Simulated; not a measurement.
# The cost of calculations on C4H6CrS4

C4H6CrS4 has 15 atoms, and is taken here with a charge of +1 and with spin multiplicity 4, which need not be its ground state. A run at the r²SCAN-D4/def2-SVP level (189 basis functions) took 9.0 s, on 8 threads of an Arm Neoverse V2.

Neighbour distances include: Cr–S 2.35 to 2.97 Å, Cr–C 2.03 to 2.12 Å, C–S 1.58 to 1.70 Å, C–C 1.47 Å. Single points, run with an electronic-structure code. Settings: unrestricted. Hardware for each run: 8 threads of an Arm Neoverse V2.

| Method | Basis | Energy (hartree) | Wall time | Notes |
| --- | --- | --- | --- | --- |
| r²SCAN-D4 | def2-SVP (189 functions) | −2792.12010 | 9.0 s | no search from other starts |
| HF | STO-3G (80 functions) | −2758.12640 | 11 s |  |

No cost ratio is given, since the runs differ in settings. ⟨S²⟩ of the unrestricted determinant reaches 4.31, against 3.75 for a pure spin state.

The r²SCAN-D4/def2-SVP run was launched with `dft run input.yaml --threads 8 --pin off --max-ram 27840MiB --events-out events.jsonl --progress --plain --runs-dir runs`.

Times are wall-clock times, each measured once on a shared host, where other jobs can slow it. The times of the program are those of a development build of December 2026. Unless noted, its times include a search for a lower state from other starts. Results belong to these settings; their convergence is not shown here.
